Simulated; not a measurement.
# The cost of calculations on LiTa24O60

The system is a supercell of composition LiTa24O60. A run at the r²SCAN level (85 atoms, 1×1×1 k mesh) finished in 62 s, on 8 threads of an Arm Neoverse V2. Every run below took under five minutes.

Cell: 85 atoms, edges of 13.272, 13.272 and 10.709 Å, angles of 90°, 90° and 50.9°, 17.22 Å³ per atom. Single points with forces, run with an electronic-structure code. Settings: a 1×1×1 k mesh; spin-polarised; total moment held. Hardware for each run: 8 threads of an Arm Neoverse V2.

| Method | Basis | Gap (eV) | Largest force (eV/Å) | Net moment (μB) | Wall time | Notes |
| --- | --- | --- | --- | --- | --- | --- |
| PBEsol | PAW (an earlier set), 420 eV | 0.04 | 0.063 | 1.00 | 26 s | started from an earlier run |
| r²SCAN | PAW (an earlier set), 500 eV | 0.05 | 0.130 | 1.00 | 62 s |  |

No cost ratio is given, since the runs differ in settings.

The r²SCAN run was launched with `dft run input.yaml --threads 8 --pin off --max-ram 19783MiB --backend cpu --events-out ev --progress --plain --runs-dir out`.

Times are wall-clock times, each measured once on a shared host, where other jobs can slow it. The times of the program are those of a development build of December 2026. With spin, its times can include a search for a lower state. Gaps lie between the cell's highest filled and lowest empty level on the k mesh. Results belong to these settings; their convergence is not shown here.
